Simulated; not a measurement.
# What HF and r²SCAN cost for CH4AlGe

CH4AlGe has 7 atoms, and is taken here as neutral and with spin multiplicity 2. A run at the r²SCAN-D4/def2-SVP level (84 basis functions) took 12 s, on 1 thread of an AMD EPYC (Zen 3). Every run below took under a minute.

Neighbour distances: Al–Ge 2.46 Å, Ge–C 2.06 Å, C–H 1.09 Å. No bond of normal length joins CH3AlGe and H, which come within 1.94 Å. Single points, computed with an electronic-structure code. Settings: unrestricted. Each one ran with 1 thread of an AMD EPYC (Zen 3).
- r²SCAN-D4 (def2-SVP, 84 functions; no search from other starts): 12 s; energy −2359.45637 hartree
- HF (STO-3G, 36 functions): 1.0 s; energy −2330.37592 hartree

No cost ratio is given, since the runs differ in settings.

The r²SCAN-D4/def2-SVP run was launched with `dft run input.yaml --threads 1 --pin off --max-ram 2610MiB --events-out events.jsonl --progress --plain --runs-dir runs`.

Each time is the wall time of a single run on a shared host, where other jobs can slow it. The times of the program are those of a development build of December 2026. Unless noted, its times include a search for a lower state from other starts. The results hold for the settings shown, and need not be converged.
